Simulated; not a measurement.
# What PBE and PBE0 cost for Ti3Se4

Ti3Se4 has 7 atoms, and is taken here as neutral and with spin multiplicity 3, which need not be its ground state. A run at the PBE0-D4/def2-TZVP level (327 basis functions) took 1.9 min, on 4 threads of an Arm Neoverse V1. Every run below took under five minutes.

Neighbour distances: Ti–Se 2.37 to 2.52 Å, Ti–Ti 2.66 to 2.88 Å. Single points, run with an electronic-structure code. Settings: def2-TZVP (327 functions); unrestricted; no search from other starts. Hardware for each run: 4 threads of an Arm Neoverse V1.

| Method | Energy (hartree) | Wall time | Notes |
| --- | --- | --- | --- |
| PBE-D4 | −12152.93149 | 29 s | started from an earlier run |
| r²SCAN-D4 | −12154.87272 | 3.0 min | started from an earlier run |
| PBE0-D4 | −12153.23463 | 1.9 min |  |

No ratio to PBE-D4 is drawn for r²SCAN-D4 or PBE0-D4, because of different settings or a start from an earlier run. ⟨S²⟩ of the unrestricted determinant reaches 2.52, against 2.00 for a pure spin state.

The PBE0-D4 run was launched with `dft run in.yaml --threads 4 --pin off --events-out ev --progress --plain --max-ram 6963MiB`.

Times are wall-clock times, each measured once on a shared host, where other jobs can slow it. The program was a development build of December 2026, and later builds may differ in speed. Results belong to these settings; their convergence is not shown here.
